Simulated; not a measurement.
# Timings for C3H4Si: PBE and PBE0

C3H4Si has 8 atoms, and is taken here as neutral and with spin multiplicity 1. A geometry optimisation at the PBE0-D4/def2-TZVP level (154 basis functions) needed 2.4 min, on 2 threads of an Arm Neoverse V1. Every run below took under five minutes.

Neighbour distances at the start: Si–C 1.68 to 2.04 Å, C–C 1.28 Å, Si–H 1.49 Å, C–H 1.09 to 1.10 Å. Geometry optimisation, computed with an electronic-structure code. Settings: def2-TZVP (154 functions). PBE0-D4 took 2.4 min on 2 threads of an Arm Neoverse V1. Result: energy −405.75228 hartree, dipole 2.01 D.

Neighbour distances at the start: Si–C 1.63 to 1.84 Å, C–C 1.33 Å, Si–H 1.42 Å, C–H 1.08 to 1.09 Å. Geometry optimisation, run with an electronic-structure code. Settings: def2-SVP (80 functions). PBE-D4 took 31 s on 2 threads of an Arm Neoverse V1. Result: energy −405.50011 hartree, dipole 2.49 D.

The PBE0-D4/def2-TZVP run was launched with `dft run in.yaml --threads 2 --pin off --events-out ev --progress --plain --max-ram 4352MiB`.

Each time is the wall time of a single run on a shared host, where other jobs can slow it. The times of the program are those of a development build of December 2026. Unless noted, its times include a search for a lower state from other starts. The results hold for the settings shown, and need not be converged.
